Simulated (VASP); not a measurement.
# Timings for OsO2: PBE, r²SCAN and more

The system is a crystal of composition OsO2. A run at the r²SCAN level (3 atoms, 7×7×7 k mesh) took 2.4 min in VASP, with 1 MPI rank on an Intel Xeon 6975P-C (Granite Rapids).

Starting cell: 3 atoms, space group R-3m, edges of 4.826 Å, angles of 36°, 11.58 Å³ per atom. Relaxations of cell and atoms, computed with VASP 6.6.1. Settings: plane waves to 600 eV with PAW (O, Os); a 10×10×10 k mesh; no spin polarisation. Each one ran with 1 MPI rank on an Intel Xeon Platinum 8488C (Sapphire Rapids).

| Method | Relaxed volume (Å³/atom) | Gap (eV) | Wall time |
| --- | --- | --- | --- |
| PBE | 14.03 | none | 49 min |
| RPBE | 15.28 | none | 31 min |

No ratio is drawn from the two times, because of possibly different numbers of steps.

The cell is the same as at the start above. Single point with forces, stress and bands on a path, computed with VASP 6.6.1. Settings: plane waves to 520 eV with PAW (O, Os); a 7×7×7 k mesh; no spin polarisation. r²SCAN took 2.4 min with 1 MPI rank on an Intel Xeon 6975P-C (Granite Rapids). Result: no gap, pressure −2.0 GPa, largest force 0.506 eV/Å.

The forces show that the atoms are well away from equilibrium.

The r²SCAN run was launched with `mpirun -np 1 vasp_std > vasp.out`.

Each time is the wall time of a single run on a shared host, where other jobs can slow it. The results hold for the settings shown, and need not be converged.
